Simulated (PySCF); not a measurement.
# What PBE and WP04 cost for C5H9FOS

C5H9FOS (SMILES COC1CCSC1F) has 17 atoms, and is taken here as neutral and with spin multiplicity 1. An NMR calculation at the WP04/pcSseg-1 level (188 basis functions) finished in 38 s in PySCF, on 1 thread of an AMD EPYC. Every run below took under five minutes.

Neighbour distances include: C–S 1.81 to 1.83 Å, C–F 1.37 Å, C–O 1.40 Å, C–C 1.52 to 1.53 Å. NMR calculations, computed with PySCF 2.14.0 (with in-house routines). Settings: pcSseg-1 (188 functions); density fitting. Each run used 1 thread of an AMD EPYC.

| Method | Mean C shielding (ppm) | Mean H shielding (ppm) | HOMO–LUMO gap (eV) | Wall time | Notes |
| --- | --- | --- | --- | --- | --- |
| PBE | 114.4 | 27.95 | 5.38 | 76 s |  |
| WP04 | 106.3 | 28.35 | 6.76 | 38 s | continuum solvent, chloroform |

No cost ratio is given, since the runs differ in settings.

Times are wall-clock times, each measured once on a shared host, where other jobs can slow it. The results hold for the settings shown, and need not be converged.
